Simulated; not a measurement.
# What r²SCAN and CCSD(T) cost for C6H8O

C6H8O (SMILES OC1=CCCC=C1) has 15 atoms, and is taken here as neutral and with spin multiplicity 1. A run at the CCSD(T)/def2-SVP level (138 basis functions) finished in 49 s, on 2 threads of an Arm Neoverse V2.

Neighbour distances: C–O 1.36 Å, C–C 1.35 to 1.53 Å, O–H 0.97 Å, C–H 1.09 to 1.11 Å. Single points, computed with an electronic-structure code. Each one ran with 2 threads of an Arm Neoverse V2.

| Method | Basis | Energy (hartree) | Correlation energy (hartree) | Wall time | Notes |
| --- | --- | --- | --- | --- | --- |
| MP2 | def2-TZVPP (329 functions) | −308.01678 | −1.21084 | 17 s | 7 frozen orbitals |
| CCSD(T) | def2-SVP (138 functions) | −307.54454 | −1.08338 | 49 s | 7 frozen orbitals |

No cost ratio is given, since the runs differ in settings.

Another geometry was used too. Neighbour distances: C–O 1.37 Å, C–C 1.33 to 1.53 Å, O–H 0.96 Å, C–H 1.08 to 1.10 Å. Single point, run with an electronic-structure code. Settings: def2-SVP (138 functions); no search from other starts. r²SCAN-D4 took 3.9 s on 2 threads of an Arm Neoverse V2. Result: energy −308.23441 hartree, HOMO–LUMO gap 3.45 eV.

The CCSD(T)/def2-SVP run was launched with `dft run input.yaml --threads 2 --pin off --max-ram 5220MiB --events-out events.jsonl --progress --plain --runs-dir runs`.

Each time is the wall time of a single run on a shared host, where other jobs can slow it. The program was a development build of December 2026, and later builds may differ in speed. Unless noted, its times include a search for a lower state from other starts. The results hold for the settings shown, and need not be converged.
